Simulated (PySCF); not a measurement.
# The cost of calculations on C2H3BF3P

C2H3BF3P (SMILES FC(F)=C(F)BP) has 10 atoms, and is taken here as neutral and with spin multiplicity 1. An NMR calculation at the B3LYP/pcSseg-1 level (141 basis functions) took 12 s in PySCF, on 1 thread of an Arm Neoverse V1.

Neighbour distances include: B–P 1.88 Å, C–F 1.30 to 1.35 Å, C–C 1.35 Å, B–C 1.53 Å. NMR calculations, computed with PySCF 2.14.0 (with in-house routines). Settings: pcSseg-1 (141 functions); density fitting. Hardware for each run: 1 thread of an Arm Neoverse V1.

| Method | Mean C shielding (ppm) | Mean H shielding (ppm) | HOMO–LUMO gap (eV) | Wall time |
| --- | --- | --- | --- | --- |
| LDA | 17.7 | 25.82 | 3.17 | 14 s |
| PBE | 22.7 | 26.43 | 3.23 | 17 s |
| B3LYP | 20.3 | 26.77 | 4.76 | 12 s |
| BHandHLYP | 26.6 | 26.86 | 7.09 | 12 s |
| PBE0 | 27.6 | 26.49 | 5.14 | 12 s |

On like hardware and at like settings, PBE0 took about 0.75 times as long as PBE. A ratio under one can come from fewer iterations or a quieter host.

Each time is the wall time of a single run on a shared host, where other jobs can slow it. Results belong to these settings; their convergence is not shown here.
